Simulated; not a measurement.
Ga3P3 at 3 levels of theory: results, times and hardware

Ga3P3 has 6 atoms, and is taken here as neutral and with spin multiplicity 3, which need not be its ground state. A run at the PBE0-D4/def2-TZVP level (255 basis functions) took 53 s, on 4 threads of an Arm Neoverse N1. Every run below took under a minute.

Neighbour distances: Ga–Ga 2.77 Å, Ga–P 2.45 to 2.77 Å, P–P 2.24 to 2.28 Å. Single points, run with an electronic-structure code. Settings: def2-TZVP (255 functions); unrestricted; no search from other starts. Each run used 4 threads of an Arm Neoverse N1.

Method     Energy (hartree)  Wall time  Notes
PBE-D4     −6797.40969       17 s       started from an earlier run
r²SCAN-D4  −6798.60411       46 s       started from an earlier run
PBE0-D4    −6797.58339       53 s

No ratio to PBE-D4 is drawn for r²SCAN-D4 or PBE0-D4, because of different settings or a start from an earlier run.

The PBE0-D4 run was launched with:
    dft run in.yaml --threads 4 --pin off --events-out ev --progress --plain --max-ram 4787MiB

Each time is the wall time of a single run on a shared host, where other jobs can slow it. The times of the program are those of a development build of December 2026. Results belong to these settings; their convergence is not shown here.
